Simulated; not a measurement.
# Al48PO70: results and run times by method

The system is a supercell of composition Al48PO70. A run at the HSE06 level (119 atoms, 1×1×1 k mesh) finished in 80 s, on one NVIDIA H100 GPU and 4 threads of an AMD EPYC 7R13 (Zen 3). Every run below took under five minutes.

Cell: 119 atoms, edges of 9.548, 9.548 and 13.014 Å, angles of 90°, 90° and 120°, 8.63 Å³ per atom. Single points with forces, populations and analysis of states, run with an electronic-structure code. Settings: spin-polarised. Hardware for each run: one NVIDIA H100 GPU and 4 threads of an AMD EPYC 7R13 (Zen 3).

| Method | Basis | k mesh | Gap (eV) | Largest force (eV/Å) | Net moment (μB) | Wall time | Notes |
| --- | --- | --- | --- | --- | --- | --- | --- |
| PBE | PAW, 420 eV | 1×1×1 shifted | 1.19 | 0.097 | 1.00 | 11 s | symmetry off |
| r²SCAN | PAW, 500 eV | 1×1×1 shifted | 1.75 | 0.190 | 1.00 | 16 s | symmetry off |
| HSE06 | PAW, 420 eV | 1×1×1 | 2.14 | 0.370 | 1.00 | 80 s |  |

No ratio to PBE is drawn for r²SCAN or HSE06, since the runs differ in settings.

The HSE06 run was launched with `dft run in.yaml --threads 4 --pin off --max-ram 61750MiB --runs-dir r --events-out ev --progress --plain --backend cuda --devices 0, --max-vram 37GiB`.

Times are wall-clock times, each measured once on a shared host, where other jobs can slow it. Other jobs may have used the GPU too. The times of the program are those of a development build of December 2026. With spin, its times can include a search for a lower state. Gaps lie between the cell's highest filled and lowest empty level on the k mesh. The 1×1×1 mesh is coarse, and a denser one would cost more. Results belong to these settings; their convergence is not shown here.
